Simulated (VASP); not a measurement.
# How long does HSE06 take for RaTe?

The system is a crystal of composition RaTe. A run at the HSE06 level (2 atoms, 4×4×4 k mesh) finished in 5.7 min in VASP, with 1 MPI rank on an Intel Xeon. Every run below took under ten minutes.

Cell: 2 atoms, space group F-43m, edges of 5.685 Å, angles of 60°, 64.98 Å³ per atom. Single points, run with VASP 6.6.1. Settings: no spin polarisation. Each run used 1 MPI rank on an Intel Xeon.
- PBE (plane waves to 500 eV with PAW (Ra_sv, Te); 4×4×4 mesh): 20 s; gap 2.09 eV, pressure 0.0 GPa
- r²SCAN (plane waves to 550 eV with PAW (Ra_sv, Te); 6×6×6 mesh; also fields on a grid): 2.5 min; gap 2.46 eV, pressure 0.0 GPa
- HSE06 (plane waves to 400 eV with PAW (Ra_sv, Te); 4×4×4 mesh): 5.7 min; gap 2.80 eV, pressure −0.3 GPa

No ratio to PBE is drawn for r²SCAN or HSE06, since the runs differ in settings. The times of r²SCAN and HSE06 include a first step with PBE, which took 38 s and 14 s.

Each step of the HSE06 run was launched with `mpirun -np 1 vasp_std > vasp.out`.

Times are wall-clock times, each measured once on a shared host, where other jobs can slow it. Gaps are read on the k mesh, which can miss the band edges. The results hold for the settings shown, and need not be converged.
